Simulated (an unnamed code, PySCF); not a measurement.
# Timings for C4H11BO2: r²SCAN, PBE0 and more

C4H11BO2 (SMILES CCCOBOC) has 18 atoms, and is taken here as neutral and with spin multiplicity 1.

Neighbour distances include: C–O 1.40 to 1.41 Å, B–O 1.34 to 1.35 Å, C–C 1.52 to 1.53 Å, C–H 1.09 to 1.10 Å. Single points, run with the unnamed code. Each one ran with 4 threads of an Arm Neoverse V1.
- r²SCAN-D4 (def2-SVP, 153 functions; no search from other starts): 1.9 s; energy −333.98220 hartree
- HF (STO-3G, 46 functions): 0.18 s; energy −328.20735 hartree

No cost ratio is given, since the runs differ in settings.

Another geometry was used too. Neighbour distances include: C–O 1.41 Å, B–O 1.34 to 1.35 Å, C–C 1.52 to 1.53 Å, C–H 1.09 to 1.10 Å. TDDFT calculation with polarisability, computed with PySCF 2.14.0 (with in-house routines). Settings: def2-SVPD (234 functions); density fitting; PBE0 (6 singlets and 2 triplets). Result: lowest singlet excitation 7.72 eV, HOMO–LUMO gap 8.80 eV.

The r²SCAN-D4/def2-SVP run was launched with `dft run input.yaml --threads 4 --pin off --max-ram 7830MiB --events-out events.jsonl --progress --plain --runs-dir runs`.

Times are wall-clock times, each measured once on a host shared with other jobs, which makes it rough. The unnamed code was a development build of December 2026, and later builds may differ in speed. Unless noted, its times include a search for a lower state from other starts. Results belong to these settings; their convergence is not shown here.
